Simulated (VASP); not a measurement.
How long does r²SCAN take for VCo2Sn?

The system is a crystal of composition VCo2Sn. A run at the r²SCAN level (4 atoms, 7×7×7 k mesh) took 3.6 min in VASP, with 1 MPI rank on an Intel Xeon Platinum 8559C (Emerald Rapids). Every run below took under five minutes.

Cell: 4 atoms, space group Fm-3m, edges of 4.238 Å, angles of 60°, 13.46 Å³ per atom. Single points with populations, computed with VASP 6.6.1. Settings: spin-polarised.

Method  Basis                         k mesh  Gap (eV)  Pressure (GPa)  Net moment (μB)  Wall time  Hardware                                                Notes
PBE     PAW (Co, Sn_d, V_sv), 600 eV  8×8×8   none      2.2             3.00             3.4 min    1 MPI rank, Intel Xeon Platinum 8375C (Ice Lake)        also fields on a grid
r²SCAN  PAW (Co, Sn_d, V_sv), 660 eV  7×7×7   –         5.4             4.61             3.6 min    1 MPI rank, Intel Xeon Platinum 8559C (Emerald Rapids)  total moment held

No cost ratio is given, since the runs differ in hardware and settings. The time of r²SCAN includes a first step with PBE, which took 50 s.

Each step of the r²SCAN run was launched with:
    mpirun -np 1 vasp_std > vasp.out

Times are wall-clock times, each measured once on a shared host, where other jobs can slow it. Results belong to these settings; their convergence is not shown here.
